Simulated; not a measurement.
# What PBE and RPA@PBE cost for Zn2Br4

Zn2Br4 has 6 atoms, and is taken here as neutral and with spin multiplicity 1. A run at the RPA@PBE/def2-TZVP level (288 basis functions) took 15 s, on 4 threads of an Arm Neoverse V1, building on an earlier run. Every run below took under a minute.

Neighbour distances: Zn–Br 2.24 to 2.44 Å. Single points, computed with an electronic-structure code. Settings: no search from other starts; started from an earlier run. Each run used 4 threads of an Arm Neoverse V1.

| Method | Basis | Energy (hartree) | Correlation energy (hartree) | HOMO–LUMO gap (eV) | Dipole (D) | Wall time | Notes |
| --- | --- | --- | --- | --- | --- | --- | --- |
| PBE-D4 | def2-TZVP (288 functions) | −13853.61077 | – | 4.36 | – | 6.0 s |  |
| revPBE-D4 | def2-TZVP (288 functions) | −13854.56686 | – | 4.43 | – | 6.0 s |  |
| B97M-V | def2-TZVP (288 functions) | −13853.12068 | – | 4.94 | – | 24 s |  |
| r²SCAN-D4 | def2-TZVP (288 functions) | −13855.61013 | – | 4.99 | 0.15 | 16 s | also forces |
| HF | 6-31G (162 functions) | −13843.46698 | – | 11.86 | – | 5.5 s |  |
| B3LYP-D4 | 6-31G (162 functions) | −13853.73971 | – | 5.67 | – | 8.6 s |  |
| CAM-B3LYP-D4 | def2-TZVP (288 functions) | −13856.42249 | – | 8.64 | – | 20 s |  |
| r²SCAN0-D4 | def2-TZVP (288 functions) | −13855.53727 | – | 6.87 | – | 25 s |  |
| MP2 | def2-TZVP (288 functions) | −13847.48703 | −1.91601 | – | – | 21 s | 54 frozen orbitals |
| RPA@PBE | def2-TZVP (288 functions) | −13848.05538 | −2.62617 | – | – | 15 s | 54 frozen orbitals |

No ratio to PBE-D4/def2-TZVP is drawn for the higher levels, because of different settings or a start from an earlier run.

The RPA@PBE/def2-TZVP run was launched with `dft run in.yaml --threads 4 --pin off --events-out ev --progress --plain --max-ram 8704MiB`.

Each time is the wall time of a single run on a shared host, where other jobs can slow it. The times of the program are those of a development build of December 2026. The results hold for the settings shown, and need not be converged.
